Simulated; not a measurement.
The cost of calculations on C6H17InS

C6H17InS has 25 atoms, and is taken here as neutral and with spin multiplicity 3, which need not be its ground state. A run at the PBE0-D4/def2-TZVP level (375 basis functions) took 2.5 min, on 4 threads of an Arm Neoverse V2. Every run below took under five minutes.

Neighbour distances include: In–S 2.92 Å, In–C 2.20 to 2.21 Å, C–C 1.53 Å, S–H 1.35 Å. Single points, run with an electronic-structure code. Settings: def2-TZVP (375 functions); unrestricted; no search from other starts; core potential. Each one ran with 4 threads of an Arm Neoverse V2.

Method     Energy (hartree)  Wall time  Notes
PBE-D4     −826.61410        24 s       started from an earlier run
r²SCAN-D4  −827.00558        86 s       started from an earlier run
PBE0-D4    −826.67992        2.5 min

No ratio to PBE-D4 is drawn for r²SCAN-D4 or PBE0-D4, because of different settings or a start from an earlier run.

The PBE0-D4 run was launched with:
    dft run in.yaml --threads 4 --pin off --events-out ev --progress --plain --max-ram 6963MiB

Each time is the wall time of a single run on a host shared with other jobs, which makes it rough. The times of the program are those of a development build of December 2026. Results belong to these settings; their convergence is not shown here.
